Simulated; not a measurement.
# C3H9GeNO: results and run times by method

C3H9GeNO (SMILES N[C]1([GeH3])COC1) has 15 atoms, and is taken here as neutral and with spin multiplicity 1. A run at the r²SCAN-D4/def2-SVP level (147 basis functions) took 4.2 s, on 2 threads of an Arm Neoverse V2. Every run below took under ten seconds.

Neighbour distances include: Ge–C 1.98 Å, C–O 1.43 Å, C–N 1.44 Å, C–C 1.53 to 1.54 Å. Single points, computed with an electronic-structure code. Each run used 2 threads of an Arm Neoverse V2.
- r²SCAN-D4 (def2-SVP, 147 functions; no search from other starts): 4.2 s; energy −2326.05204 hartree, HOMO–LUMO gap 6.11 eV
- HF (STO-3G, 52 functions): 0.34 s; energy −2296.78227 hartree

No ratio is drawn from the two times, since the runs differ in settings.

The r²SCAN-D4/def2-SVP run was launched with `dft run input.yaml --threads 2 --pin off --max-ram 5220MiB --events-out events.jsonl --progress --plain --runs-dir runs`.

Each time is the wall time of a single run on a shared host, where other jobs can slow it. The times of the program are those of a development build of December 2026. Unless noted, its times include a search for a lower state from other starts. The results hold for the settings shown, and need not be converged.
